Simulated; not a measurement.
# How long does CCSD(T) take for C2H7NS2?

C2H7NS2 (SMILES CNCSS) has 12 atoms, and is taken here as neutral and with spin multiplicity 1. A run at the CCSD(T)/def2-TZVPP level (275 basis functions) needed 4.0 min, on 4 threads of an Arm Neoverse V1.

Neighbour distances include: S–S 2.04 Å, C–S 1.86 Å, C–N 1.41 to 1.45 Å, S–H 1.35 Å. Single points, computed with an electronic-structure code. Each run used 4 threads of an Arm Neoverse V1.

| Method | Basis | Energy (hartree) | Correlation energy (hartree) | HOMO–LUMO gap (eV) | Dipole (D) | Wall time | Notes |
| --- | --- | --- | --- | --- | --- | --- | --- |
| PBE-D4 | def2-TZVPP (275 functions) | −931.13070 | – | 3.86 | 1.22 | 3.1 s | also forces |
| r²SCAN-D4 | def2-TZVPP (275 functions) | −931.50422 | – | 4.33 | 1.28 | 6.0 s | also forces |
| B3LYP-D4 | def2-TZVPP (275 functions) | −931.69311 | – | 5.66 | 1.14 | 6.5 s | also forces |
| PBE0-D4 | def2-TZVPP (275 functions) | −931.20819 | – | 6.12 | – | 4.0 s |  |
| ωB97X-V | def2-TZVPP (275 functions) | −931.47515 | – | 10.66 | – | 9.5 s |  |
| B2PLYP | def2-TZVPP (275 functions) | −931.25960 | – | – | – | 7.0 s | 13 frozen orbitals |
| MP2 | def2-QZVPP (521 functions) | −930.40503 | −0.98825 | – | – | 31 s | 13 frozen orbitals |
| CCSD(T) | def2-TZVPP (275 functions) | −930.40662 | −1.01901 | – | – | 4.0 min | 13 frozen orbitals |

At the same numerical settings on the same kind of machine, r²SCAN-D4/def2-TZVPP took about 1.9 times as long as PBE-D4/def2-TZVPP, and B3LYP-D4/def2-TZVPP about 2.1 times. No ratio to PBE-D4/def2-TZVPP is drawn for the other higher levels, since the runs differ in settings.

The CCSD(T)/def2-TZVPP run was launched with `dft run in.yaml --threads 4 --pin off --events-out ev --progress --plain --max-ram 10444MiB`.

Times are wall-clock times, each measured once on a shared host, where other jobs can slow it. The program was a development build of December 2026, and later builds may differ in speed. Unless noted, its times include a search for a lower state from other starts. Results belong to these settings; their convergence is not shown here.
